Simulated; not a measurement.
# AlSi2H6F at 2 levels of theory: results, times and hardware

AlSi2H6F has 10 atoms, and is taken here as neutral and with spin multiplicity 1. A run at the r²SCAN-D4/def2-SVP level (98 basis functions) finished in 1.5 s, on 2 threads of an Arm Neoverse V2. Every run below took under ten seconds.

Neighbour distances include: Si–Si 2.21 Å, Al–Si 2.50 Å, Al–F 1.67 Å, Si–H 1.48 Å. No bond of normal length joins AlSi2H4F, H and H, which come within 0.80 Å. Single points, run with an electronic-structure code. Each one ran with 2 threads of an Arm Neoverse V2.
- r²SCAN-D4 (def2-SVP, 98 functions; no search from other starts): 1.5 s; energy −924.29930 hartree
- HF (STO-3G, 38 functions): 0.12 s; energy −911.53612 hartree

No ratio is drawn from the two times, since the runs differ in settings.

The r²SCAN-D4/def2-SVP run was launched with `dft run input.yaml --threads 2 --pin off --max-ram 4350MiB --events-out events.jsonl --progress --plain --runs-dir runs`.

Times are wall-clock times, each measured once on a host shared with other jobs, which makes it rough. The times of the program are those of a development build of December 2026. Unless noted, its times include a search for a lower state from other starts. The results hold for the settings shown, and need not be converged.
